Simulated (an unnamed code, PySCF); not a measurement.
# What r²SCAN cost for C4H4F2S

C4H4F2S (SMILES FC(F)CC=C=S) has 11 atoms, and is taken here as neutral and with spin multiplicity 1.

Neighbour distances: C–S 1.55 Å, C–F 1.35 to 1.36 Å, C–C 1.30 to 1.53 Å, C–H 1.08 to 1.10 Å. Single points, run with the unnamed code. Each one ran with 2 threads of an Arm Neoverse V1.

| Method | Basis | Energy (hartree) | Wall time | Notes |
| --- | --- | --- | --- | --- |
| r²SCAN-D4 | def2-SVP (122 functions) | −752.06981 | 4.2 s | no search from other starts |
| HF | STO-3G (43 functions) | −741.11765 | 1.2 s |  |

No cost ratio is given, since the runs differ in settings.

Another geometry was used too. Neighbour distances: C–S 1.55 Å, C–F 1.35 Å, C–C 1.30 to 1.53 Å, C–H 1.08 to 1.10 Å. NMR calculation, computed with PySCF 2.14.0 (with in-house routines). Settings: pcSseg-1 (146 functions); density fitting; PBE0. Result: mean C shielding 65.9 ppm, mean H shielding 27.52 ppm, HOMO–LUMO gap 4.29 eV.

The r²SCAN-D4/def2-SVP run was launched with `dft run input.yaml --threads 2 --pin off --max-ram 4350MiB --events-out events.jsonl --progress --plain --runs-dir runs`.

Times are wall-clock times, each measured once on a shared host, where other jobs can slow it. The unnamed code was a development build of December 2026, and later builds may differ in speed. Unless noted, its times include a search for a lower state from other starts. The results hold for the settings shown, and need not be converged.
